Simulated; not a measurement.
# GaGeH2 at 11 levels of theory: results, times and hardware

GaGeH2 has 4 atoms, and is taken here as neutral and with spin multiplicity 6, which need not be its ground state. A run at the CCSDTQ/cc-pVDZ level (64 basis functions) needed 43 s, on one NVIDIA H100 GPU and 2 threads of an AMD EPYC 7R13 (Zen 3). Every run below took under a minute.

Neighbour distances: Ga–Ge 2.38 Å, Ge–H 1.54 Å. Single points, computed with an electronic-structure code. Settings: cc-pVDZ (64 functions).

| Method | Energy (hartree) | Correlation energy (hartree) | Dipole (D) | Wall time | Hardware | Notes |
| --- | --- | --- | --- | --- | --- | --- |
| PBE | −4002.04223 | – | – | 9.0 s | 1 thread, AMD EPYC 7R13 (Zen 3) | unrestricted |
| r²SCAN | −4002.64314 | – | 2.31 | 19 s | 1 thread, AMD EPYC 7R13 (Zen 3) | unrestricted; also forces |
| HF | −3999.45662 | – | – | 2.6 s | 1 thread, AMD EPYC 7R13 (Zen 3) | unrestricted |
| B3LYP | −4002.74151 | – | – | 7.0 s | 1 thread, AMD EPYC 7R13 (Zen 3) | unrestricted |
| CAM-B3LYP | −4002.87545 | – | – | 7.5 s | 1 thread, AMD EPYC 7R13 (Zen 3) | unrestricted |
| ωB97M-V | −4002.42415 | – | 2.33 | 23 s | 1 thread, AMD EPYC 7R13 (Zen 3) | unrestricted; also forces |
| B2PLYP | −4001.81280 | – | – | 7.0 s | 1 thread, AMD EPYC 7R13 (Zen 3) | 28 frozen orbitals; unrestricted |
| RPA@PBE | −3999.64074 | −0.22427 | – | 15 s | 1 thread, AMD EPYC 7R13 (Zen 3) | 28 frozen orbitals; unrestricted |
| CCSD(T) | −3999.57394 | −0.11731 | – | 13 s | 1 thread, AMD EPYC 7R13 (Zen 3) | 28 frozen orbitals; unrestricted; also forces |
| CCSDT(Q) | −3999.57496 | −0.11833 | – | 22 s | 1 thread, AMD EPYC 7R13 (Zen 3) | 28 frozen orbitals; unrestricted |
| CCSDTQ | −3999.57327 | −0.12038 | – | 43 s | 1 × NVIDIA H100 + 2 threads, AMD EPYC 7R13 (Zen 3) | 28 frozen orbitals; restricted open-shell |

No ratio to PBE is drawn for the higher levels, because of different hardware or settings or searches for a lower state. CCSDT(Q) lies 1.02 millihartree below CCSD(T).

The CCSDTQ run was launched with `dft run in.yaml --threads 2 --pin off --events-out ev --progress --plain --max-ram 16896MiB --backend cuda --devices 0, --max-vram 18GiB`.

Each time is the wall time of a single run on a host shared with other jobs, which makes it rough. Other jobs may have used the GPU too. The program was a development build of December 2026, and later builds may differ in speed. Unless noted, its times include a search for a lower state from other starts. The results hold for the settings shown, and need not be converged.
